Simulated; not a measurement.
Timings for Li3Te: PBE, CCSD(T) and more

Li3Te has 4 atoms, and is taken here with a charge of +1 and with spin multiplicity 5, which need not be its ground state. A run at the CCSD(T)/def2-TZVPP level (107 basis functions) needed 13 s, on 4 threads of an Arm Neoverse V2, building on an earlier run. Every run below took under a minute.

Neighbour distances: Li–Te 2.86 Å. No bond of normal length joins Li, LiTe and Li, which come within 3.36 Å. Single points, run with an electronic-structure code. Settings: unrestricted; core potential; started from an earlier run. Hardware for each run: 4 threads of an Arm Neoverse V2.

Method        Basis                       Energy (hartree)  Correlation energy (hartree)  Wall time  Notes
LDA           def2-TZVP (92 functions)    −289.49803        –                             0.50 s     no search from other starts
PBE-D4        def2-TZVP (92 functions)    −290.24516        –                             0.85 s     no search from other starts
r²SCAN-D4     def2-TZVP (92 functions)    −290.41634        –                             2.2 s      no search from other starts
CAM-B3LYP-D4  def2-TZVP (92 functions)    −290.27947        –                             2.3 s      no search from other starts
LC-ωPBE       def2-TZVP (92 functions)    −290.31688        –                             1.8 s      no search from other starts
PBE0-D4       def2-TZVP (92 functions)    −290.28183        –                             1.8 s
B2PLYP        def2-TZVP (92 functions)    −290.12651        –                             1.4 s      4 frozen orbitals; no search from other starts
MP2           def2-TZVP (92 functions)    −289.69058        −0.50456                      0.50 s     4 frozen orbitals; no search from other starts
RPA@PBE       def2-TZVP (92 functions)    −289.92011        −0.75166                      1.4 s      4 frozen orbitals; no search from other starts
CCSD(T)       def2-TZVPP (107 functions)  −289.69996        −0.51157                      13 s       4 frozen orbitals; no search from other starts

No ratio to PBE-D4/def2-TZVP is drawn for the higher levels, because of different settings or a start from an earlier run.

The CCSD(T)/def2-TZVPP run was launched with:
    dft run in.yaml --threads 4 --pin off --events-out ev --progress --plain --max-ram 3916MiB

Times are wall-clock times, each measured once on a host shared with other jobs, which makes it rough. The program was a development build of December 2026, and later builds may differ in speed. Unless noted, its times include a search for a lower state from other starts. Results belong to these settings; their convergence is not shown here.
